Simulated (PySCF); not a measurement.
Timings for C6H4F2N: ωB97X and PBE0

C6H4F2N (SMILES [NH-]c1ccc(F)cc1F) has 13 atoms, and is taken here with a charge of −1 and with spin multiplicity 1. An NMR calculation at the PBE0/pcSseg-1 level (173 basis functions) finished in 18 s in PySCF, on 1 thread of an Arm Neoverse V1. Every run below took under a minute.

Neighbour distances include: C–F 1.37 Å, C–N 1.33 Å, C–C 1.38 to 1.44 Å, N–H 1.02 Å. NMR calculation, run with PySCF 2.14.0 (with in-house routines). Settings: pcSseg-1 (173 functions); density fitting. PBE0 took 18 s on 1 thread of an Arm Neoverse V1. Result: mean C shielding 52.9 ppm, mean H shielding 26.08 ppm, HOMO–LUMO gap 4.28 eV.

The geometry is the same as above. Single point, computed with PySCF 2.14.0 (with in-house routines). Settings: ma-def2-TZVP (339 functions); density fitting; continuum solvent, diethylether. ωB97X-D3(BJ) took 32 s on 1 thread of an Arm Neoverse V1. Result: energy −485.88246 hartree, HOMO–LUMO gap 7.39 eV.

Each time is the wall time of a single run on a shared host, where other jobs can slow it. The results hold for the settings shown, and need not be converged.
